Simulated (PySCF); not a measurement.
# How long does PBE0 take for C4H13PSi2?

C4H13PSi2 (SMILES [H]P=C([SiH3])[Si](C)(C)C) has 20 atoms, and is taken here as neutral and with spin multiplicity 1. An NMR calculation at the PBE0/pcSseg-1 level (205 basis functions) finished in 59 s in PySCF, on 1 thread of an Arm Neoverse N1.

Neighbour distances include: C–P 1.68 Å, Si–C 1.87 to 1.89 Å, P–H 1.45 Å, Si–H 1.49 to 1.50 Å. NMR calculations, computed with PySCF 2.14.0 (with in-house routines). Settings: pcSseg-1 (205 functions); density fitting. Each one ran with 1 thread of an Arm Neoverse N1.

| Method | Mean C shielding (ppm) | Mean H shielding (ppm) | HOMO–LUMO gap (eV) | Wall time | Notes |
| --- | --- | --- | --- | --- | --- |
| PBE0 | 124.3 | 29.34 | 5.21 | 59 s | continuum solvent, water |
| mPW1PW91 | 123.3 | 29.45 | 5.21 | 60 s |  |

No ratio is drawn from the two times, since the runs differ in settings.

Each time is the wall time of a single run on a shared host, where other jobs can slow it. The results hold for the settings shown, and need not be converged.
